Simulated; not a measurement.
# C6H7F2 at 3 levels of theory: results, times and hardware

C6H7F2 (SMILES FC(F)C1[CH+]C=CC1) has 15 atoms, and is taken here with a charge of +1 and with spin multiplicity 1. A run at the CCSD(T)/def2-SVP level (147 basis functions) finished in 41 s, on 4 threads of an Arm Neoverse V1. Every run below took under a minute.

Neighbour distances: C–F 1.35 Å, C–C 1.39 to 1.55 Å, C–H 1.09 to 1.11 Å. Single points, computed with an electronic-structure code. Each run used 4 threads of an Arm Neoverse V1.

| Method | Basis | Energy (hartree) | Correlation energy (hartree) | Wall time | Notes |
| --- | --- | --- | --- | --- | --- |
| MP2 | def2-TZVPP (346 functions) | −431.47655 | −1.42613 | 9.3 s | 8 frozen orbitals |
| CCSD(T) | def2-SVP (147 functions) | −430.77641 | −1.23150 | 41 s | 8 frozen orbitals |

No ratio is drawn from the two times, since the runs differ in settings.

Another geometry was used too. Neighbour distances: C–F 1.33 to 1.34 Å, C–C 1.38 to 1.56 Å, C–H 1.08 to 1.10 Å. Single point, computed with an electronic-structure code. Settings: def2-SVP (147 functions); no search from other starts. r²SCAN-D4 took 1.9 s on 4 threads of an Arm Neoverse V1. Result: energy −431.67383 hartree.

The CCSD(T)/def2-SVP run was launched with `dft run input.yaml --threads 4 --pin off --max-ram 7830MiB --events-out events.jsonl --progress --plain --runs-dir runs`.

Times are wall-clock times, each measured once on a host shared with other jobs, which makes it rough. The program was a development build of December 2026, and later builds may differ in speed. Unless noted, its times include a search for a lower state from other starts. Results belong to these settings; their convergence is not shown here.
